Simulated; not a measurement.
# What HF and r²SCAN cost for CHGeO2

CHGeO2 (SMILES O=[C-][O][GeH]) has 5 atoms, and is taken here with a charge of −1 and with spin multiplicity 3, which need not be its ground state. A run at the r²SCAN-D4/def2-SVPD level (112 basis functions) finished in 1.1 s, on 2 threads of an AMD EPYC 9B45 (Zen 5).

Neighbour distances: Ge–O 2.05 Å, C–O 1.23 to 1.25 Å, Ge–H 1.87 Å. Single points, run with an electronic-structure code. Settings: unrestricted. Each one ran with 2 threads of an AMD EPYC 9B45 (Zen 5).

| Method | Basis | Energy (hartree) | Wall time | Notes |
| --- | --- | --- | --- | --- |
| r²SCAN-D4 | def2-SVPD (112 functions) | −2265.65995 | 1.1 s | no search from other starts |
| HF | STO-3G (34 functions) | −2237.16102 | 0.18 s |  |

No cost ratio is given, since the runs differ in settings.

The r²SCAN-D4/def2-SVPD run was launched with `dft run input.yaml --threads 2 --pin off --max-ram 4350MiB --events-out events.jsonl --progress --plain --runs-dir runs`.

Times are wall-clock times, each measured once on a shared host, where other jobs can slow it. The program was a development build of December 2026, and later builds may differ in speed. Unless noted, its times include a search for a lower state from other starts. Results belong to these settings; their convergence is not shown here.
